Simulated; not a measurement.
# What PBEsol and r²SCAN cost for LiGe128

The system is a supercell of composition LiGe128. A run at the r²SCAN level (129 atoms, 1×1×1 shifted k mesh) finished in 31 s, on one NVIDIA GB200 GPU and 8 threads of an Arm Neoverse V2.

Cell: 129 atoms, edges of 16.053 Å, angles of 60°, 22.68 Å³ per atom. Single point with forces, populations and analysis of states, computed with an electronic-structure code. Settings: plane waves to 500 eV with PAW; a 1×1×1 shifted k mesh; spin-polarised; symmetry off. r²SCAN took 31 s on one NVIDIA GB200 GPU and 8 threads of an Arm Neoverse V2. Result: gap 0.04 eV, largest force 0.054 eV/Å, net moment 0.78 μB.

Starting cell: 129 atoms, edges of 16.053 Å, angles of 60°, 22.68 Å³ per atom. Its atoms' positions may differ from those above. Relaxation of the atoms, computed with an electronic-structure code. Further output: populations. Settings: plane waves to 420 eV with PAW; a 1×1×1 shifted k mesh; spin-polarised; symmetry off. PBEsol took 16 s on one NVIDIA GB200 GPU and 8 threads of an Arm Neoverse V2. Result: no gap.

The r²SCAN run was launched with `dft run in.yaml --threads 8 --pin off --max-ram 118750MiB --runs-dir r --events-out ev --progress --plain --backend cuda --devices 0, --max-vram 170GiB`.

Times are wall-clock times, each measured once on a shared host, where other jobs can slow it. Other jobs may have used the GPU too. The times of the program are those of a development build of December 2026. With spin, its times can include a search for a lower state. Gaps lie between the cell's highest filled and lowest empty level on the k mesh. The 1×1×1 mesh is coarse, and a denser one would cost more. Some runs may not have reached the lowest state. The results hold for the settings shown, and need not be converged.
